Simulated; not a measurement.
# What PBE and CCSD(T) cost for C2HF4O

C2HF4O (SMILES F[C](F)OC(F)F) has 8 atoms, and is taken here as neutral and with spin multiplicity 2. A run at the CCSD(T)/def2-TZVPP level (231 basis functions) took 27 s, on one NVIDIA H100 GPU and 2 threads of an AMD EPYC 7R13 (Zen 3). Every run below took under a minute.

Neighbour distances: C–F 1.32 to 1.34 Å, C–O 1.34 to 1.40 Å, C–H 1.09 Å. Single points, run with an electronic-structure code. Settings: unrestricted.

| Method | Basis | Energy (hartree) | Correlation energy (hartree) | Dipole (D) | Wall time | Hardware | Notes |
| --- | --- | --- | --- | --- | --- | --- | --- |
| PBE-D4 | def2-TZVPP (231 functions) | −551.05158 | – | 1.15 | 8.1 s | 2 threads, AMD EPYC 7R13 (Zen 3) | also forces |
| r²SCAN-D4 | def2-TZVPP (231 functions) | −551.35387 | – | 1.14 | 12 s | 2 threads, AMD EPYC 7R13 (Zen 3) | also forces |
| B3LYP-D4 | def2-TZVPP (231 functions) | −551.58961 | – | 1.19 | 11 s | 2 threads, AMD EPYC 7R13 (Zen 3) | also forces |
| PBE0-D4 | def2-TZVPP (231 functions) | −551.04806 | – | – | 9.0 s | 2 threads, AMD EPYC 7R13 (Zen 3) |  |
| ωB97M-V | def2-TZVPP (231 functions) | −551.44942 | – | 1.20 | 23 s | 2 threads, AMD EPYC 7R13 (Zen 3) | also forces |
| B2PLYP | def2-TZVPP (231 functions) | −551.26336 | – | – | 16 s | 2 threads, AMD EPYC 7R13 (Zen 3) | 7 frozen orbitals |
| MP2 | def2-QZVPP (429 functions) | −550.79490 | −1.64091 | – | 13 s | 1 × NVIDIA H100 + 2 threads, AMD EPYC 7R13 (Zen 3) | 7 frozen orbitals |
| CCSD(T) | def2-TZVPP (231 functions) | −550.69702 | −1.56683 | – | 27 s | 1 × NVIDIA H100 + 2 threads, AMD EPYC 7R13 (Zen 3) | 7 frozen orbitals |

No ratio to PBE-D4/def2-TZVPP is drawn for the higher levels, because of different hardware or settings or searches for a lower state. A busy host probably lengthened the runs of MP2/def2-QZVPP and CCSD(T)/def2-TZVPP.

Neighbour distances at the start: C–F 1.33 to 1.34 Å, C–O 1.32 to 1.40 Å, C–H 1.10 Å. Geometry optimisation, run with an electronic-structure code. Settings: def2-TZVP (223 functions); unrestricted. PBE0-D4 took 56 s on one NVIDIA H100 GPU and 2 threads of an AMD EPYC 7R13 (Zen 3). Result: energy −551.04765 hartree, dipole 1.17 D.

The CCSD(T)/def2-TZVPP run was launched with `dft run in.yaml --threads 2 --pin off --events-out ev --progress --plain --max-ram 32768MiB --backend cuda --devices 0, --max-vram 18GiB`.

Each time is the wall time of a single run on a host shared with other jobs, which makes it rough. Other jobs may have used the GPU too. The times of the program are those of a development build of December 2026. Unless noted, its times include a search for a lower state from other starts. The results hold for the settings shown, and need not be converged.
